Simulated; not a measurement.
# How long does PBE0 take for Cu4?

Cu4 has 4 atoms, and is taken here with a charge of +1 and with spin multiplicity 2. A run at the PBE0-D4/def2-TZVP level (180 basis functions) took 11 s, on 4 threads of an Arm Neoverse V2. Every run below took under a minute.

Neighbour distances: Cu–Cu 2.27 to 2.36 Å. Single points, run with an electronic-structure code. Settings: def2-TZVP (180 functions); unrestricted; no search from other starts. Hardware for each run: 4 threads of an Arm Neoverse V2.
- PBE-D4 (started from an earlier run): 6.5 s; energy −6560.94803 hartree
- r²SCAN-D4 (started from an earlier run): 14 s; energy −6561.84964 hartree
- PBE0-D4: 11 s; energy −6560.92153 hartree

No ratio to PBE-D4 is drawn for r²SCAN-D4 or PBE0-D4, because of different settings or a start from an earlier run.

The PBE0-D4 run was launched with `dft run in.yaml --threads 4 --pin off --events-out ev --progress --plain --max-ram 4787MiB`.

Each time is the wall time of a single run on a shared host, where other jobs can slow it. The program was a development build of December 2026, and later builds may differ in speed. Results belong to these settings; their convergence is not shown here.
